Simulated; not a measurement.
# What HF and r²SCAN cost for BSiH3ClF

BSiH3ClF (SMILES F.[SiH2]=BCl) has 7 atoms, and is taken here as neutral and with spin multiplicity 1. A run at the r²SCAN-D4/def2-SVP level (79 basis functions) took 4.2 s, on 1 thread of an AMD EPYC (Zen 3). Every run below took under ten seconds.

Neighbour distances: B–Cl 1.68 Å, B–Si 1.86 Å, Si–H 1.46 Å, F–H 1.01 Å. No bond of normal length joins BSiH2Cl and HF, which come within 1.79 Å. Single points, run with an electronic-structure code. Each run used 1 thread of an AMD EPYC (Zen 3).

| Method | Basis | Energy (hartree) | Wall time | Notes |
| --- | --- | --- | --- | --- |
| r²SCAN-D4 | def2-SVP (79 functions) | −875.65660 | 4.2 s | no search from other starts |
| HF | STO-3G (31 functions) | −864.15811 | 0.77 s |  |

No cost ratio is given, since the runs differ in settings.

The r²SCAN-D4/def2-SVP run was launched with `dft run input.yaml --threads 1 --pin off --max-ram 2610MiB --events-out events.jsonl --progress --plain --runs-dir runs`.

Times are wall-clock times, each measured once on a host shared with other jobs, which makes it rough. The program was a development build of December 2026, and later builds may differ in speed. Unless noted, its times include a search for a lower state from other starts. The results hold for the settings shown, and need not be converged.
